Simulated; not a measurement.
Timings for C2FS: HF and r²SCAN

C2FS (SMILES [C+]#CSF) has 4 atoms, and is taken here with a charge of +1 and with spin multiplicity 1. A run at the r²SCAN-D4/def2-SVP level (60 basis functions) needed 0.46 s, on 2 threads of an Intel Xeon 6975P-C (Granite Rapids).

Neighbour distances: S–F 1.58 Å, C–S 1.64 Å, C–C 1.23 Å. Single points, computed with an electronic-structure code. Each one ran with 2 threads of an Intel Xeon 6975P-C (Granite Rapids).

Method     Basis                    Energy (hartree)  HOMO–LUMO gap (eV)  Wall time  Notes
r²SCAN-D4  def2-SVP (60 functions)  −573.26615        0.84                0.46 s     no search from other starts
HF         STO-3G (24 functions)    −565.47267        –                   0.06 s

No cost ratio is given, since the runs differ in settings.

The r²SCAN-D4/def2-SVP run was launched with:
    dft run input.yaml --threads 2 --pin off --max-ram 4350MiB --events-out events.jsonl --progress --plain --runs-dir runs

Each time is the wall time of a single run on a shared host, where other jobs can slow it. The times of the program are those of a development build of December 2026. Unless noted, its times include a search for a lower state from other starts. The results hold for the settings shown, and need not be converged.
